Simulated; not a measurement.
# C7H6O at 7 levels of theory: results, times and hardware

C7H6O (SMILES [CH2]c1cccc([O])c1) has 14 atoms, and is taken here as neutral and with spin multiplicity 1. A run at the B2PLYP/def2-TZVPP level needed 32 s, on 4 threads of an Intel Xeon at 2.5 GHz (Skylake/Cascade Lake).

Neighbour distances: C–O 1.23 Å, C–C 1.36 to 1.46 Å, C–H 1.08 to 1.09 Å. Single points, run with an electronic-structure code. Settings: def2-TZVPP. Each run used 4 threads of an Intel Xeon at 2.5 GHz (Skylake/Cascade Lake).

| Method | Energy (hartree) | Wall time | Notes |
| --- | --- | --- | --- |
| LDA | −342.58911 | 15 s |  |
| PBE-D4 | −345.20085 | 22 s |  |
| r²SCAN-D4 | −345.42014 | 21 s |  |
| B3LYP-D4 | −345.63854 | 17 s |  |
| PBE0-D4 | −345.21025 | 12 s |  |
| ωB97M-V | −345.46821 | 25 s |  |
| B2PLYP | −345.32212 | 32 s | 8 frozen orbitals |

On like hardware and at like settings, r²SCAN-D4 took about as long as PBE-D4, ωB97M-V about 1.1 times as long and B2PLYP about 1.4 times as long.

The B2PLYP run was launched with `dft run input.yaml --threads 4 --pin off --max-ram 10240MiB --backend cpu --events-out ev --progress --plain --runs-dir out`.

Times are wall-clock times, each measured once on a shared host, where other jobs can slow it. The times of the program are those of a development build of December 2026. Unless noted, its times include a search for a lower state from other starts. Results belong to these settings; their convergence is not shown here.
